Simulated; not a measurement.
# How long does r²SCAN take for RePt2?

The system is a crystal of composition RePt2. A relaxation of cell and atoms at the r²SCAN level (3 atoms, 7×7×7 k mesh) took 47 s, on 2 threads of an Arm Neoverse V2, building on an earlier run. Every run below took under five minutes.

Starting cell: 3 atoms, space group Immm, edges of 3.908, 2.743 and 4.754 Å, angles of 73.2°, 114.3° and 90°, 14.69 Å³ per atom. Relaxation of cell and atoms, computed with an electronic-structure code. Further output: DOS, Bader charges, populations and fields on a grid. Settings: plane waves to 500 eV with PAW; a 7×7×7 k mesh; no spin polarisation; started from an earlier run. r²SCAN took 47 s on 2 threads of an Arm Neoverse V2. Result: relaxed volume 14.87 Å³/atom, no gap.

Starting cell: 3 atoms, space group Immm, edges of 4.754 Å, angles of 146.6°, 131.4° and 60.3°, 14.65 Å³ per atom. Relaxation of cell and atoms, computed with an electronic-structure code. Settings: plane waves to 420 eV with PAW; an 18×18×18 k mesh; no spin polarisation. PBEsol took 3.7 min on 1 thread of an Arm Neoverse V2. Result: relaxed volume 14.66 Å³/atom, no gap.

The r²SCAN run was launched with `dft run input.yaml --threads 2 --pin off --max-ram 3584MiB --backend cpu --events-out ev --progress --plain --runs-dir out`.

Times are wall-clock times, each measured once on a shared host, where other jobs can slow it. The times of the program are those of a development build of December 2026. The results hold for the settings shown, and need not be converged.
